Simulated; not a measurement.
CuSn5: results and run times by method

CuSn5 has 6 atoms, and is taken here with a charge of −1 and with spin multiplicity 1. A run at the PBE0-D4/def2-TZVP level (295 basis functions) took 17 s, on 4 threads of an Arm Neoverse V1. Every run below took under a minute.

Neighbour distances: Sn–Sn 2.83 to 3.20 Å, Cu–Sn 2.53 to 2.66 Å. Single points, computed with an electronic-structure code. Settings: def2-TZVP (295 functions); no search from other starts; core potential. Each run used 4 threads of an Arm Neoverse V1.

Method     Energy (hartree)  HOMO–LUMO gap (eV)  Wall time  Notes
PBE-D4     −2712.14505       0.89                6.5 s      started from an earlier run
r²SCAN-D4  −2712.75600       1.03                15 s       started from an earlier run
PBE0-D4    −2712.15747       2.09                17 s

No ratio to PBE-D4 is drawn for r²SCAN-D4 or PBE0-D4, because of different settings or a start from an earlier run.

The PBE0-D4 run was launched with:
    dft run in.yaml --threads 4 --pin off --events-out ev --progress --plain --max-ram 6963MiB

Times are wall-clock times, each measured once on a host shared with other jobs, which makes it rough. The times of the program are those of a development build of December 2026. Results belong to these settings; their convergence is not shown here.
